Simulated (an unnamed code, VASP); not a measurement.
# How long does r²SCAN take for Ta3Ru3?

The system is a slab of composition Ta3Ru3. A run at the r²SCAN level (6 atoms, 6×5×1 k mesh) needed 3.4 min in VASP, with 1 MPI rank on an Intel Xeon 6975P-C (Granite Rapids).

Cell: 6 atoms, edges of 3.053, 3.389 and 15.633 Å, angles of 90°. Single point with forces, stress and fields on a grid, computed with VASP 6.6.1. Settings: plane waves to 440 eV with PAW (Ru_pv, Ta_pv); a 6×5×1 k mesh; no spin polarisation. r²SCAN took 3.4 min with 1 MPI rank on an Intel Xeon 6975P-C (Granite Rapids). Result: no gap, largest force 3.400 eV/Å.

The forces show that the atoms are well away from equilibrium. The time of r²SCAN includes a first step with PBE, which took 69 s.

Another structure of this composition: 6 atoms, edges of 3.081, 3.081 and 33.770 Å, angles of 90°. Single point with forces, stress and fields on a grid, computed with the unnamed code. Settings: plane waves to 420 eV with PAW; an 11×11×1 k mesh; no spin polarisation; PBEsol. Result: no gap, largest force 0.254 eV/Å.

Each step of the r²SCAN run was launched with `mpirun -np 1 vasp_std > vasp.out`.

Each time is the wall time of a single run on a host shared with other jobs, which makes it rough. The unnamed code was a development build of December 2026. The results hold for the settings shown, and need not be converged.
